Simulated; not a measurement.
# In32CP31: results and run times by method

The system is a supercell of composition In32CP31 with a charge of +1 per cell. A run at the HSE06 level (64 atoms, 1×1×1 shifted k mesh) took 83 s, on one NVIDIA H100 GPU and 4 threads of an AMD EPYC 7R13 (Zen 3). Every run below took under five minutes.

Cell: 64 atoms, edges of 11.756 Å, angles of 90°, 25.39 Å³ per atom. Single points with forces, populations, fields on a grid and analysis of states, computed with an electronic-structure code. Settings: a 1×1×1 shifted k mesh; no spin polarisation; symmetry off. Each one ran with one NVIDIA H100 GPU and 4 threads of an AMD EPYC 7R13 (Zen 3).
- r²SCAN (plane waves to 500 eV with PAW): 12 s; no gap, largest force 0.030 eV/Å
- HSE06 (plane waves to 420 eV with PAW): 83 s; largest force 0.041 eV/Å

No cost ratio is given, since the runs differ in settings. At one k point in this cell, the results of HSE06 may be off.

The HSE06 run was launched with `dft run in.yaml --threads 4 --pin off --max-ram 42750MiB --runs-dir r --events-out ev --progress --plain --backend cuda --devices 0, --max-vram 37GiB`.

Each time is the wall time of a single run on a host shared with other jobs, which makes it rough. Other jobs may have used the GPU too. The times of the program are those of a development build of December 2026. The 1×1×1 mesh is coarse, and a denser one would cost more. Results belong to these settings; their convergence is not shown here.
